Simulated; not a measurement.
What PBE and CCSD(T) cost for C3H5FO

C3H5FO (SMILES CC(F)=CO) has 10 atoms, and is taken here as neutral and with spin multiplicity 1. A run at the CCSD(T)/def2-TZVPP level (225 basis functions) took 76 s, on 4 threads of an Arm Neoverse V2. Every run below took under five minutes.

Neighbour distances include: C–F 1.35 Å, C–O 1.36 Å, C–C 1.33 to 1.48 Å, O–H 0.96 Å. Single points, run with an electronic-structure code. Each one ran with 4 threads of an Arm Neoverse V2.

Method     Basis                       Energy (hartree)  Correlation energy (hartree)  HOMO–LUMO gap (eV)  Dipole (D)  Wall time  Notes
PBE-D4     def2-TZVPP (225 functions)  −292.16388        –                             4.85                2.10        1.6 s      also forces
r²SCAN-D4  def2-TZVPP (225 functions)  −292.33783        –                             5.55                2.17        2.6 s      also forces
PBE0-D4    def2-TZVPP (225 functions)  −292.17322        –                             7.02                –           1.5 s
ωB97M-V    def2-TZVPP (225 functions)  −292.38268        –                             10.79               2.16        6.0 s      also forces
ωB97X-V    def2-TZVPP (225 functions)  −292.39114        –                             11.30               –           4.3 s
B2PLYP     def2-TZVPP (225 functions)  −292.27600        –                             –                   –           3.0 s      5 frozen orbitals
MP2        def2-QZVPP (435 functions)  −291.97159        −1.05500                      –                   –           12 s       5 frozen orbitals
CCSD(T)    def2-TZVPP (225 functions)  −291.94857        −1.04516                      –                   –           76 s       5 frozen orbitals

On like hardware and at like settings, r²SCAN-D4/def2-TZVPP took about 1.7 times as long as PBE-D4/def2-TZVPP, and ωB97M-V/def2-TZVPP about 3.9 times. No ratio to PBE-D4/def2-TZVPP is drawn for the other higher levels, since the runs differ in settings.

The CCSD(T)/def2-TZVPP run was launched with:
    dft run in.yaml --threads 4 --pin off --events-out ev --progress --plain --max-ram 10444MiB

Each time is the wall time of a single run on a shared host, where other jobs can slow it. The program was a development build of December 2026, and later builds may differ in speed. Unless noted, its times include a search for a lower state from other starts. The results hold for the settings shown, and need not be converged.
